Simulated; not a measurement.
# The cost of calculations on In20C5As20NH5

The system is a slab of composition In20C5As20NH5. A run at the HSE06-D3(BJ) level (51 atoms, 2×2×1 k mesh) took 60 s, on one NVIDIA H100 GPU and 4 threads of an AMD EPYC 7R13 (Zen 3). Every run below took under five minutes.

Cell: 51 atoms, edges of 8.567, 12.116 and 24.067 Å, angles of 90°. Single points, run with an electronic-structure code. Settings: a 2×2×1 k mesh; no spin polarisation.
- PBE (plane waves to 420 eV with PAW; also forces): 71 s on 8 threads of an Intel Xeon at 2.5 GHz (Skylake/Cascade Lake); gap 0.30 eV, largest force 1.171 eV/Å
- revPBE-D3(BJ) (plane waves to 420 eV with PAW; also forces): 73 s on 8 threads of an Intel Xeon at 2.5 GHz (Skylake/Cascade Lake); gap 0.35 eV, largest force 1.079 eV/Å
- r²SCAN (plane waves to 500 eV with PAW; also forces): 3.0 min on 8 threads of an Intel Xeon at 2.5 GHz (Skylake/Cascade Lake); gap 0.54 eV, largest force 1.256 eV/Å
- HSE06-D3(BJ) (plane waves to 420 eV with PAW): 60 s on one NVIDIA H100 GPU and 4 threads of an AMD EPYC 7R13 (Zen 3); gap 0.83 eV

No ratio to PBE is drawn for r²SCAN or HSE06-D3(BJ), since the runs differ in hardware or settings. The gap is 0.53 eV wider with HSE06-D3(BJ) than with PBE. The forces show that the atoms are well away from equilibrium.

The r²SCAN run was launched with `dft run input.yaml --threads 8 --pin off --max-ram 15360MiB --backend cpu --events-out ev --progress --plain --runs-dir out`.

Times are wall-clock times, each measured once on a shared host, where other jobs can slow it. Other jobs may have used the GPU too. The times of the program are those of a development build of December 2026. Gaps lie between the cell's highest filled and lowest empty level on the k mesh. Results belong to these settings; their convergence is not shown here.
